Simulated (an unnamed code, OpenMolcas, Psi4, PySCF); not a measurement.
CH2Br2: results and run times by method

CH2Br2 has 5 atoms, and is taken here with a charge of +1 and with spin multiplicity 2. A run at the CCSD(T)/def2-TZVPP level (155 basis functions) needed 72 s in the unnamed code, on 4 threads of an Arm Neoverse V1.

Neighbour distances: C–Br 1.92 Å, C–H 1.08 Å. Single points, computed with the unnamed code. Settings: unrestricted. Hardware for each run: 4 threads of an Arm Neoverse V1.

Method     Basis                       Energy (hartree)  Correlation energy (hartree)  Wall time  Notes
PBE-D4     def2-TZVPP (155 functions)  −5186.44111       –                             14 s
r²SCAN-D4  def2-TZVPP (155 functions)  −5187.19961       –                             40 s
B3LYP-D4   def2-TZVPP (155 functions)  −5187.31431       –                             29 s
PBE0-D4    def2-TZVPP (155 functions)  −5186.60862       –                             11 s
ωB97M-V    def2-TZVPP (155 functions)  −5186.93102       –                             35 s
B2PLYP     def2-TZVPP (155 functions)  −5186.44338       –                             15 s       19 frozen orbitals
MP2        def2-QZVPP (295 functions)  −5184.94131       −1.33249                      2.6 min    19 frozen orbitals
CCSD(T)    def2-TZVPP (155 functions)  −5184.25401       −0.74638                      72 s       19 frozen orbitals

No ratio to PBE-D4/def2-TZVPP is drawn for the higher levels, because of different settings or searches for a lower state.

Neighbour distances: C–Br 1.92 Å, C–H 1.08 Å. Single points, computed with Psi4 1.11. Settings: def2-SVPD (118 functions); unrestricted. Hardware for each run: 1 thread of an Intel Xeon 6975P-C (Granite Rapids).

Method      Energy (hartree)  Correlation energy (hartree)  Notes
PBE         −5185.77375       –                             also forces
TPSS        −5186.42896       –                             also forces
HF          −5182.80581       –                             also forces
TPSSh       −5186.42983       –                             also forces
DSD-PBEP86  −5184.75278       –                             19 frozen orbitals; density fitting for correlation
MP2         −5183.43298       −0.62717                      19 frozen orbitals
MP3         −5183.43971       −0.63390                      19 frozen orbitals

The geometry is the same as just above. Single points, run with PySCF 2.14.0. Settings: def2-SVPD (118 functions); unrestricted. Hardware for each run: 1 thread of an Arm Neoverse V2.

Method  Energy (hartree)  Notes
revPBE  −5186.14994
r²SCAN  −5186.54749
B3LYP   −5186.64041
B2PLYP  −5185.74216       19 frozen orbitals

The geometry is the same as just above. Single points, computed with OpenMolcas 26.06. Settings: def2-SVPD (118 functions); unrestricted. Each one ran with 1 thread of an Arm Neoverse V2.

Method  Energy (hartree)
PBE     −5185.77375
r²SCAN  −5186.54756
HF      −5182.80581
PBE0    −5185.93955

The CCSD(T)/def2-TZVPP run was launched with:
    dft run in.yaml --threads 4 --pin off --events-out ev --progress --plain --max-ram 10444MiB

Each time is the wall time of a single run on a shared host, where other jobs can slow it. The times of the unnamed code are those of a development build of December 2026. Unless noted, its times include a search for a lower state from other starts. Results belong to these settings; their convergence is not shown here.
